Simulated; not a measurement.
What HF and r²SCAN cost for Si3H2OF

Si3H2OF (SMILES F[Si]O[SiH2][Si]) has 7 atoms, and is taken here as neutral and with spin multiplicity 2. A run at the r²SCAN-D4/def2-SVP level (92 basis functions) took 2.3 s, on 2 threads of an Intel Xeon 6975P-C (Granite Rapids). Every run below took under ten seconds.

Neighbour distances: Si–Si 2.27 Å, Si–F 1.67 Å, Si–O 1.58 to 1.68 Å, Si–H 1.49 Å. Single points, run with an electronic-structure code. Settings: unrestricted. Hardware for each run: 2 threads of an Intel Xeon 6975P-C (Granite Rapids).

Method     Basis                    Energy (hartree)  Wall time  Notes
r²SCAN-D4  def2-SVP (92 functions)  −1044.18242       2.3 s      no search from other starts
HF         STO-3G (39 functions)    −1029.79442       0.60 s

No ratio is drawn from the two times, since the runs differ in settings.

The r²SCAN-D4/def2-SVP run was launched with:
    dft run input.yaml --threads 2 --pin off --max-ram 4350MiB --events-out events.jsonl --progress --plain --runs-dir runs

Times are wall-clock times, each measured once on a shared host, where other jobs can slow it. The times of the program are those of a development build of December 2026. Unless noted, its times include a search for a lower state from other starts. Results belong to these settings; their convergence is not shown here.
